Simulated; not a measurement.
# How long does r²SCAN take for InSiH3OF?

InSiH3OF has 7 atoms, and is taken here as neutral and with spin multiplicity 2. A run at the r²SCAN-D4/def2-SVP level (87 basis functions) finished in 1.7 s, on 2 threads of an Intel Xeon 6975P-C (Granite Rapids). Every run below took under ten seconds.

Neighbour distances include: In–Si 3.06 Å, In–O 2.24 Å, Si–F 1.73 Å, Si–O 1.56 Å. No bond of normal length joins InSiHOF, H and H, which come within 0.88 Å. Single points, computed with an electronic-structure code. Settings: unrestricted. Hardware for each run: 2 threads of an Intel Xeon 6975P-C (Granite Rapids).

| Method | Basis | Energy (hartree) | Wall time | Notes |
| --- | --- | --- | --- | --- |
| r²SCAN-D4 | def2-SVP (87 functions) | −656.27899 | 1.7 s | no search from other starts; core potential |
| HF | STO-3G (49 functions) | −6141.98831 | 1.7 s |  |

No cost ratio is given, since the runs differ in settings.

The r²SCAN-D4/def2-SVP run was launched with `dft run input.yaml --threads 2 --pin off --max-ram 4350MiB --events-out events.jsonl --progress --plain --runs-dir runs`.

Each time is the wall time of a single run on a shared host, where other jobs can slow it. The program was a development build of December 2026, and later builds may differ in speed. Unless noted, its times include a search for a lower state from other starts. The results hold for the settings shown, and need not be converged.
